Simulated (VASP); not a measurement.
# NaSiO3 at 3 levels of theory: results, times and hardware

The system is a crystal of composition NaSiO3. A run at the r²SCAN level (5 atoms, 6×6×6 k mesh) finished in 54 s in VASP, with 1 MPI rank on an Intel Xeon. Every run below took under a minute.

Cell: 5 atoms, space group Pm-3m, edges of 3.561 Å, angles of 90°, 9.03 Å³ per atom. Single points, computed with VASP 6.6.1. Settings: no spin polarisation.
- PBEsol (plane waves to 520 eV with PAW (Na_pv, O, Si); 7×7×7 mesh): 22 s with 1 MPI rank on an Intel Xeon Platinum 8375C (Ice Lake); no gap, pressure −4.7 GPa
- RPBE (plane waves to 520 eV with PAW (Na_pv, O, Si); 7×7×7 mesh): 21 s with 1 MPI rank on an Intel Xeon Platinum 8375C (Ice Lake); no gap, pressure 4.6 GPa
- r²SCAN (plane waves to 660 eV with PAW (Na_pv, O, Si); 6×6×6 mesh; also fields on a grid): 54 s with 1 MPI rank on an Intel Xeon; no gap, pressure −7.8 GPa

No ratio to PBEsol is drawn for r²SCAN, since the runs differ in hardware and settings. The time of r²SCAN includes a first step with PBE, which took 12 s.

Each step of the r²SCAN run was launched with `mpirun -np 1 vasp_std > vasp.out`.

Times are wall-clock times, each measured once on a shared host, where other jobs can slow it. The results hold for the settings shown, and need not be converged.
